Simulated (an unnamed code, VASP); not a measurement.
# How long does HSE06 take for KCuTe?

The system is a crystal of composition KCuTe. A run at the HSE06 level (6 atoms, 6×6×2 k mesh) needed 71 s in the unnamed code, on one NVIDIA H100 GPU and 2 threads of an AMD EPYC 7R13 (Zen 3).

Cell: 6 atoms, space group P6_3/mmc, edges of 4.440, 4.440 and 10.069 Å, angles of 90°, 90° and 120°, 28.65 Å³ per atom. Single points with forces and stress, run with VASP 6.6.1. Settings: no spin polarisation. Each run used 1 MPI rank on an AMD EPYC (Zen 5).
- PBE (plane waves to 600 eV with PAW (Cu, K_sv, Te); 12×12×4 mesh; also fields on a grid): gap 0.67 eV, pressure 1.2 GPa
- PBEsol (plane waves to 600 eV with PAW (Cu, K_sv, Te); 3×3×2 mesh; also fields on a grid): gap 0.58 eV, pressure −0.7 GPa
- r²SCAN (plane waves to 660 eV with PAW (Cu, K_sv, Te); 6×6×2 mesh): gap 1.08 eV, pressure 0.0 GPa

r²SCAN includes a first step with PBE.

The cell is the same as above. Single point with forces, stress and bands on a path, run with the unnamed code. Settings: plane waves to 420 eV with PAW; a 6×6×2 k mesh; no spin polarisation. HSE06 took 71 s on one NVIDIA H100 GPU and 2 threads of an AMD EPYC 7R13 (Zen 3). Result: gap 1.65 eV, pressure 0.9 GPa.

Each step of the r²SCAN run was launched with `mpirun -np 1 vasp_std > vasp.out`.

Times are wall-clock times, each measured once on a shared host, where other jobs can slow it. Other jobs may have used the GPU too. The unnamed code was a development build of December 2026, and later builds may differ in speed. Gaps are read on the k mesh, which can miss the band edges. The results hold for the settings shown, and need not be converged.
